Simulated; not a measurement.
# B13N13H30: results and run times by method

B13N13H30 has 56 atoms, and is taken here as neutral and with spin multiplicity 1. A run at the PBE0-D4/def2-TZVP level (986 basis functions) finished in 6.5 s, on one NVIDIA H100 GPU and 2 threads of an AMD EPYC 7R13 (Zen 3), building on an earlier run.

Neighbour distances: B–N 1.54 to 1.60 Å, N–H 1.03 Å, B–H 1.22 to 1.23 Å. Single points, computed with an electronic-structure code. Settings: def2-TZVP (986 functions); no search from other starts; density fitting; started from an earlier run. Each one ran with one NVIDIA H100 GPU and 2 threads of an AMD EPYC 7R13 (Zen 3).

| Method | Energy (hartree) | HOMO–LUMO gap (eV) | Dipole (D) | Wall time | Notes |
| --- | --- | --- | --- | --- | --- |
| PBE-D4 | −1052.95212 | 3.92 | 11.21 | 9.0 s | also forces |
| r²SCAN-D4 | −1053.72766 | 4.75 | 11.37 | 12 s | also forces |
| PBE0-D4 | −1053.11361 | 6.01 | – | 6.5 s |  |

No ratio to PBE-D4 is drawn for r²SCAN-D4 or PBE0-D4, because of different settings or a start from an earlier run.

The PBE0-D4 run was launched with `dft run in.yaml --threads 2 --pin off --events-out ev --progress --plain --max-ram 22528MiB --backend cuda --devices 0, --max-vram 18GiB`.

Times are wall-clock times, each measured once on a shared host, where other jobs can slow it. Other jobs may have used the GPU too. The program was a development build of December 2026, and later builds may differ in speed. Results belong to these settings; their convergence is not shown here.
